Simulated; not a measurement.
How long does r²SCAN take for C7H7NS?

C7H7NS (SMILES CCc1ccc(C#N)s1) has 16 atoms, and is taken here as neutral and with spin multiplicity 1. A run at the r²SCAN-D4/def2-SVP level (165 basis functions) finished in 2.9 s, on 4 threads of an Arm Neoverse V1. Every run below took under ten seconds.

Neighbour distances: C–S 1.73 to 1.74 Å, C–N 1.15 Å, C–C 1.37 to 1.53 Å, C–H 1.08 to 1.09 Å. Single points, computed with an electronic-structure code. Each run used 4 threads of an Arm Neoverse V1.

Method     Basis                     Energy (hartree)  Wall time  Notes
r²SCAN-D4  def2-SVP (165 functions)  −723.30167        2.9 s      no search from other starts
HF         STO-3G (56 functions)     −712.80701        0.30 s

No cost ratio is given, since the runs differ in settings.

The r²SCAN-D4/def2-SVP run was launched with:
    dft run input.yaml --threads 4 --pin off --max-ram 7830MiB --events-out events.jsonl --progress --plain --runs-dir runs

Each time is the wall time of a single run on a host shared with other jobs, which makes it rough. The times of the program are those of a development build of December 2026. Unless noted, its times include a search for a lower state from other starts. Results belong to these settings; their convergence is not shown here.
